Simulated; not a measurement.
# How long does CCSD(T) take for C3H3BrO?

C3H3BrO (SMILES C=CC(=O)Br) has 8 atoms, and is taken here as neutral and with spin multiplicity 1. A run at the CCSD(T)/def2-SVP level (103 basis functions) finished in 13 s, on 2 threads of an Intel Xeon at 2.7 GHz.

Neighbour distances: C–Br 2.00 Å, C–O 1.20 Å, C–C 1.35 to 1.48 Å, C–H 1.10 Å. Single points, run with an electronic-structure code. Each one ran with 2 threads of an Intel Xeon at 2.7 GHz.
- MP2 (def2-TZVPP, 214 functions; 13 frozen orbitals): 6.6 s; energy −2763.65965 hartree, correlation energy −0.98224 hartree
- CCSD(T) (def2-SVP, 103 functions; 13 frozen orbitals): 13 s; energy −2763.00072 hartree, correlation energy −0.86109 hartree

No ratio is drawn from the two times, since the runs differ in settings.

Another geometry was used too. Neighbour distances: C–Br 1.98 Å, C–O 1.18 Å, C–C 1.33 to 1.46 Å, C–H 1.08 Å. Single point, run with an electronic-structure code. Settings: def2-SVP (103 functions); no search from other starts. r²SCAN-D4 took 1.7 s on 2 threads of an Intel Xeon at 2.7 GHz. Result: energy −2764.91498 hartree.

The CCSD(T)/def2-SVP run was launched with `dft run input.yaml --threads 2 --pin off --max-ram 4350MiB --events-out events.jsonl --progress --plain --runs-dir runs`.

Each time is the wall time of a single run on a shared host, where other jobs can slow it. The program was a development build of December 2026, and later builds may differ in speed. Unless noted, its times include a search for a lower state from other starts. The results hold for the settings shown, and need not be converged.
